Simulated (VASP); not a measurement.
# How long does r²SCAN take for NaRhPt2?

The system is a crystal of composition NaRhPt2. A run at the r²SCAN level (4 atoms, 10×10×10 k mesh) took 7.5 min in VASP, with 1 MPI rank on an Intel Xeon. Every run below took under ten minutes.

Cell: 4 atoms, space group R-3m, edges of 3.363, 3.363 and 5.946 Å, angles of 106.4°, 90° and 120°, 13.76 Å³ per atom. Single points with forces and stress, computed with VASP 6.6.1.
- PBEsol+SOC (plane waves to 520 eV with PAW (Na_pv, Pt, Rh_pv); 6×6×6 mesh; noncollinear spin; also populations): 8.7 min with 1 MPI rank on an AMD EPYC (Zen 5); pressure 92.0 GPa, largest force 7.054 eV/Å
- r²SCAN (plane waves to 550 eV with PAW (Na_pv, Pt, Rh_pv); 10×10×10 mesh; no spin polarisation): 7.5 min with 1 MPI rank on an Intel Xeon; no gap, pressure 98.2 GPa, largest force 7.443 eV/Å

No cost ratio is given, since the runs differ in hardware and settings. The forces show that the atoms are well away from equilibrium. The time of r²SCAN includes a first step with PBE, which took 1.8 min.

Each step of the r²SCAN run was launched with `mpirun -np 1 vasp_std > vasp.out`.

Times are wall-clock times, each measured once on a host shared with other jobs, which makes it rough. Results belong to these settings; their convergence is not shown here.
